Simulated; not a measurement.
# How long does CCSD(T) take for AlO2?

AlO2 has 3 atoms, and is taken here as neutral and with spin multiplicity 6, which need not be its ground state. A run at the CCSD(T)/def2-QZVPP level (184 basis functions) finished in 11 min, on 4 threads of an Arm Neoverse V1.

Neighbour distances: Al–O 1.78 Å. Single points, run with an electronic-structure code. Settings: unrestricted.

| Method | Basis | Energy (hartree) | Correlation energy (hartree) | Wall time | Hardware | Notes |
| --- | --- | --- | --- | --- | --- | --- |
| BLYP | cc-pVDZ (46 functions) | −392.51909 | – | 11 s | 1 thread, Arm Neoverse V1 |  |
| PBE | cc-pVDZ (46 functions) | −392.23915 | – | 8.5 s | 1 thread, Arm Neoverse V1 |  |
| r²SCAN | cc-pVDZ (46 functions) | −392.43569 | – | 33 s | 1 thread, Arm Neoverse V1 |  |
| HF | cc-pVDZ (46 functions) | −391.39937 | – | 2.3 s | 1 thread, Arm Neoverse V1 |  |
| B3LYP | cc-pVDZ (46 functions) | −392.53805 | – | 3.6 s | 1 thread, Arm Neoverse V1 |  |
| PBE0 | cc-pVDZ (46 functions) | −392.24988 | – | 2.2 s | 1 thread, Arm Neoverse V1 |  |
| ωB97M-V | cc-pVDZ (46 functions) | −392.44031 | – | 23 s | 1 thread, Arm Neoverse V1 |  |
| B2PLYP | cc-pVDZ (46 functions) | −392.25985 | – | 9.5 s | 1 thread, Arm Neoverse V1 | 7 frozen orbitals |
| MP2 | def2-SVP (46 functions) | −391.46895 | −0.28362 | 5.5 s | 1 thread, Arm Neoverse V1 | no frozen orbitals; also forces |
| RPA@PBE | cc-pVDZ (46 functions) | −391.92519 | −0.60570 | 14 s | 1 thread, Arm Neoverse V1 | 7 frozen orbitals |
| CCSD(T) | cc-pVDZ (46 functions) | −391.71151 | −0.31213 | 22 s | 1 thread, Arm Neoverse V1 | 7 frozen orbitals |
| CCSD(T) | def2-TZVPP (104 functions) | −391.88252 | −0.40854 | 20 s | 1 × NVIDIA H100 + 2 threads, AMD EPYC 7R13 (Zen 3) | 7 frozen orbitals |
| CCSD(T) | def2-QZVPP (184 functions) | −391.93062 | −0.44208 | 11 min | 4 threads, Arm Neoverse V1 | 7 frozen orbitals |

No ratio to PBE/cc-pVDZ is drawn for the higher levels, because of different hardware or settings or searches for a lower state.

The CCSD(T)/def2-QZVPP run was launched with `dft run in.yaml --threads 4 --pin off --events-out ev --progress --plain --max-ram 9574MiB`.

Each time is the wall time of a single run on a host shared with other jobs, which makes it rough. Other jobs may have used the GPU too. The program was a development build of December 2026, and later builds may differ in speed. Unless noted, its times include a search for a lower state from other starts. The results hold for the settings shown, and need not be converged.
